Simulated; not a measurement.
# What HF and r²SCAN cost for C3H7AlN2

C3H7AlN2 (SMILES N#C[CH2][AlH][CH2]N) has 13 atoms, and is taken here as neutral and with spin multiplicity 1. A run at the r²SCAN-D4/def2-SVP level (123 basis functions) took 7.2 s, on 2 threads of an Intel Xeon at 2.5 GHz (Skylake/Cascade Lake). Every run below took under ten seconds.

Neighbour distances include: Al–C 2.03 Å, C–N 1.15 to 1.48 Å, C–C 1.43 Å, Al–H 1.55 Å. Single points, run with an electronic-structure code. Each one ran with 2 threads of an Intel Xeon at 2.5 GHz (Skylake/Cascade Lake).
- r²SCAN-D4 (def2-SVP, 123 functions; no search from other starts): 7.2 s; energy −470.01551 hartree, HOMO–LUMO gap 2.72 eV
- HF (STO-3G, 41 functions): 1.4 s; energy −462.76621 hartree

No ratio is drawn from the two times, since the runs differ in settings.

The r²SCAN-D4/def2-SVP run was launched with `dft run input.yaml --threads 2 --pin off --max-ram 5220MiB --events-out events.jsonl --progress --plain --runs-dir runs`.

Each time is the wall time of a single run on a shared host, where other jobs can slow it. The times of the program are those of a development build of December 2026. Unless noted, its times include a search for a lower state from other starts. The results hold for the settings shown, and need not be converged.
